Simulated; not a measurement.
# What HF and r²SCAN cost for SnSiNH4F

SnSiNH4F (SMILES N[Si](F)=[SnH2]) has 8 atoms, and is taken here as neutral and with spin multiplicity 1. A run at the r²SCAN-D4/def2-SVP level (92 basis functions) finished in 2.1 s, on 1 thread of an Intel Xeon 6975P-C (Granite Rapids). Every run below took under ten seconds.

Neighbour distances include: Sn–Si 2.81 Å, Si–F 1.64 Å, Si–N 1.71 Å, Sn–H 1.86 to 1.97 Å. Single points, computed with an electronic-structure code. Each run used 1 thread of an Intel Xeon 6975P-C (Granite Rapids).

| Method | Basis | Energy (hartree) | HOMO–LUMO gap (eV) | Wall time | Notes |
| --- | --- | --- | --- | --- | --- |
| r²SCAN-D4 | def2-SVP (92 functions) | −660.54532 | 1.07 | 2.1 s | no search from other starts; core potential |
| HF | STO-3G (50 functions) | −6402.89643 | – | 0.52 s |  |

No cost ratio is given, since the runs differ in settings.

The r²SCAN-D4/def2-SVP run was launched with `dft run input.yaml --threads 1 --pin off --max-ram 2610MiB --events-out events.jsonl --progress --plain --runs-dir runs`.

Times are wall-clock times, each measured once on a shared host, where other jobs can slow it. The times of the program are those of a development build of December 2026. Unless noted, its times include a search for a lower state from other starts. Results belong to these settings; their convergence is not shown here.
